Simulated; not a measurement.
# Mg14CdSn: results and run times by method

The system is a crystal of composition Mg14CdSn. A run at the r²SCAN level (16 atoms, 6×6×3 k mesh) finished in 3.1 min, on 1 thread of an Intel Xeon Platinum 8259CL (Cascade Lake). Every run below took under five minutes.

Cell: 16 atoms, space group P-6m2, edges of 6.351, 6.351 and 10.490 Å, angles of 90°, 90° and 120°, 22.90 Å³ per atom. Single points with forces, stress, populations and field gradients, computed with an electronic-structure code. Settings: a 6×6×3 k mesh; no spin polarisation. Each one ran with 1 thread of an Intel Xeon Platinum 8259CL (Cascade Lake).

| Method | Basis | Gap (eV) | Pressure (GPa) | Largest force (eV/Å) | Wall time |
| --- | --- | --- | --- | --- | --- |
| PBE | PAW, 420 eV | none | −0.2 | 0.054 | 87 s |
| r²SCAN | PAW, 500 eV | none | −1.1 | 0.048 | 3.1 min |

No cost ratio is given, since the runs differ in settings.

The r²SCAN run was launched with `dft run input.yaml --threads 1 --pin off --max-ram 2560MiB --backend cpu --events-out ev --progress --plain --runs-dir out`.

Each time is the wall time of a single run on a shared host, where other jobs can slow it. The program was a development build of December 2026, and later builds may differ in speed. Results belong to these settings; their convergence is not shown here.
